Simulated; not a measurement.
# C3H9ClSi: results and run times by method

C3H9ClSi has 14 atoms, and is taken here as neutral and with spin multiplicity 3, which need not be its ground state. A run at the PBE0-D4/def2-TZVP level (221 basis functions) finished in 19 s, on 4 threads of an Arm Neoverse V1. Every run below took under a minute.

Neighbour distances: Si–Cl 2.11 Å, Si–C 1.88 Å, C–H 1.11 Å. Single points, run with an electronic-structure code. Settings: def2-TZVP (221 functions); unrestricted; no search from other starts. Each run used 4 threads of an Arm Neoverse V1.

| Method | Energy (hartree) | Wall time | Notes |
| --- | --- | --- | --- |
| PBE-D4 | −868.82430 | 12 s | started from an earlier run |
| r²SCAN-D4 | −869.18585 | 29 s | started from an earlier run |
| PBE0-D4 | −868.89499 | 19 s |  |

No ratio to PBE-D4 is drawn for r²SCAN-D4 or PBE0-D4, because of different settings or a start from an earlier run.

The PBE0-D4 run was launched with `dft run in.yaml --threads 4 --pin off --events-out ev --progress --plain --max-ram 8704MiB`.

Times are wall-clock times, each measured once on a shared host, where other jobs can slow it. The times of the program are those of a development build of December 2026. The results hold for the settings shown, and need not be converged.
